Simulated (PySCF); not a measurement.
# C5H8N2OS: results and run times by method

C5H8N2OS (SMILES CC(C)Oc1cnsn1) has 17 atoms, and is taken here as neutral and with spin multiplicity 1. A TDDFT calculation at the PBE0/def2-SVPD level (254 basis functions) took 71 s in PySCF, on 1 thread of an Arm Neoverse V2. Every run below took under five minutes.

Neighbour distances include: N–S 1.62 to 1.63 Å, C–O 1.32 to 1.44 Å, C–N 1.31 to 1.32 Å, C–C 1.43 to 1.53 Å. TDDFT calculations with polarisability, computed with PySCF 2.14.0 (with in-house routines). Settings: density fitting. Hardware for each run: 1 thread of an Arm Neoverse V2.
- KT2 (6-311G**, 218 functions; 6 singlets): 51 s; lowest singlet excitation 4.76 eV, HOMO–LUMO gap 3.95 eV
- PBE0 (def2-SVPD, 254 functions; 6 singlets and 2 triplets): 71 s; lowest singlet excitation 5.07 eV, HOMO–LUMO gap 5.76 eV

No ratio is drawn from the two times, since the runs differ in settings.

Each time is the wall time of a single run on a host shared with other jobs, which makes it rough. Results belong to these settings; their convergence is not shown here.
